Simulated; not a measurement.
# What r²SCAN and CCSD(T) cost for BN2HCl

BN2HCl (SMILES N#[N+]BCl) has 5 atoms, and is taken here with a charge of +1 and with spin multiplicity 1. A run at the CCSD(T)/def2-TZVPP level (149 basis functions) took 66 s, on 1 thread of an AMD EPYC (Zen 3). Every run below took under five minutes.

Neighbour distances: B–Cl 1.68 Å, N–N 1.11 Å, B–N 1.58 Å, B–H 1.20 Å. Single points, run with an electronic-structure code. Each one ran with 1 thread of an AMD EPYC (Zen 3).

| Method | Basis | Energy (hartree) | Correlation energy (hartree) | HOMO–LUMO gap (eV) | Wall time | Notes |
| --- | --- | --- | --- | --- | --- | --- |
| PBE0 | def2-TZVPD (166 functions) | −594.61818 | – | 5.66 | 13 s | also forces |
| CCSD(T) | def2-TZVPP (149 functions) | −594.18025 | −0.70248 | – | 66 s | 8 frozen orbitals |

No ratio is drawn from the two times, since the runs differ in settings.

Another geometry was used too. Neighbour distances: B–Cl 1.65 Å, N–N 1.09 Å, B–N 1.45 Å, B–H 1.18 Å. Single point, run with an electronic-structure code. Settings: def2-SVP (65 functions); no search from other starts. r²SCAN-D4 took 2.4 s on 1 thread of an AMD EPYC (Zen 3). Result: energy −594.50417 hartree, HOMO–LUMO gap 3.21 eV.

The CCSD(T)/def2-TZVPP run was launched with `dft run input.yaml --threads 1 --pin off --max-ram 2610MiB --events-out events.jsonl --progress --plain --runs-dir runs`.

Times are wall-clock times, each measured once on a shared host, where other jobs can slow it. The times of the program are those of a development build of December 2026. Unless noted, its times include a search for a lower state from other starts. Results belong to these settings; their convergence is not shown here.
